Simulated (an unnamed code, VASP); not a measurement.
# Timings for Sn6S6: r²SCAN

The system is a slab of composition Sn6S6. A relaxation of the atoms at the r²SCAN level (12 atoms, 7×6×1 k mesh) took 9.9 min in the unnamed code, on 2 threads of an Intel Xeon at 2.5 GHz (Skylake/Cascade Lake).

Starting cell: 12 atoms, edges of 3.955, 4.554 and 29.266 Å, angles of 90°. Relaxation of the atoms, run with the unnamed code. Further output: fields on a grid. Settings: plane waves to 500 eV with PAW; a 7×6×1 k mesh; no spin polarisation. r²SCAN took 9.9 min on 2 threads of an Intel Xeon at 2.5 GHz (Skylake/Cascade Lake). Result: gap 1.51 eV.

Another structure of this composition, at the start: 12 atoms, edges of 3.953, 4.186 and 28.876 Å, angles of 90°. Relaxation of the atoms, run with VASP 6.6.1. Settings: plane waves to 520 eV with PAW (S, Sn_d); a 7×7×1 k mesh; no spin polarisation; LDA. Result: gap 0.78 eV.

A busy host probably lengthened the run of LDA.

The r²SCAN run was launched with `dft run input.yaml --threads 2 --pin off --max-ram 5120MiB --backend cpu --events-out ev --progress --plain --runs-dir out`.

Each time is the wall time of a single run on a shared host, where other jobs can slow it. The unnamed code was a development build of December 2026, and later builds may differ in speed. Gaps lie between the cell's highest filled and lowest empty level on the k mesh. The results hold for the settings shown, and need not be converged.
